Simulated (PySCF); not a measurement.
# C5H3F2N2 at 2 levels of theory: results, times and hardware

C5H3F2N2 (SMILES N#C[C-](C#N)CC(F)F) has 12 atoms, and is taken here with a charge of −1 and with spin multiplicity 1. A TDDFT calculation at the PBE0/def2-SVPD level (210 basis functions) needed 29 s in PySCF, on 1 thread of an Intel Xeon Platinum 8488C (Sapphire Rapids).

Neighbour distances: C–F 1.36 Å, C–N 1.16 Å, C–C 1.37 to 1.53 Å, C–H 1.10 to 1.11 Å. TDDFT calculations with polarisability, run with PySCF 2.14.0 (with in-house routines). Settings: density fitting. Each one ran with 1 thread of an Intel Xeon Platinum 8488C (Sapphire Rapids).

| Method | Basis | Lowest singlet excitation (eV) | HOMO–LUMO gap (eV) | Wall time | Notes |
| --- | --- | --- | --- | --- | --- |
| KT2 | 6-31G (87 functions) | 3.91 | 3.86 | 12 s | 1 singlet |
| PBE0 | def2-SVPD (210 functions) | 3.86 | 4.72 | 29 s | 6 singlets and 2 triplets |

No cost ratio is given, since the runs differ in settings.

Times are wall-clock times, each measured once on a shared host, where other jobs can slow it. The results hold for the settings shown, and need not be converged.
